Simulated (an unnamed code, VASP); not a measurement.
# Ca2Si6F4: results and run times by method

The system is an interface cell of composition Ca2Si6F4. A relaxation of the atoms and part of the cell at the r²SCAN level (12 atoms, 9×9×2 k mesh) finished in 2.1 min in the unnamed code, on 8 threads of an Intel Xeon at 2.7 GHz.

Cell: 12 atoms, edges of 3.868, 3.868 and 28.668 Å, angles of 90°, 90° and 120°. Single point with forces, stress and fields on a grid, run with VASP 6.6.1. Settings: plane waves to 520 eV with PAW (Ca_sv, F, Si); a 9×9×1 k mesh; no spin polarisation; PBE. Result: no gap, largest force 0.044 eV/Å.

Another structure of this composition, at the start: 12 atoms, edges of 3.849, 3.849 and 15.257 Å, angles of 90°, 90° and 120°. Relaxation of the atoms and part of the cell, computed with the unnamed code. Further output: populations. Settings: plane waves to 500 eV with PAW; a 9×9×2 k mesh; no spin polarisation. r²SCAN took 2.1 min on 8 threads of an Intel Xeon at 2.7 GHz. Result: no gap.

The r²SCAN run was launched with `dft run input.yaml --threads 8 --pin off --max-ram 20480MiB --backend cpu --events-out ev --progress --plain --runs-dir out`.

Each time is the wall time of a single run on a shared host, where other jobs can slow it. The times of the unnamed code are those of a development build of December 2026. The results hold for the settings shown, and need not be converged.
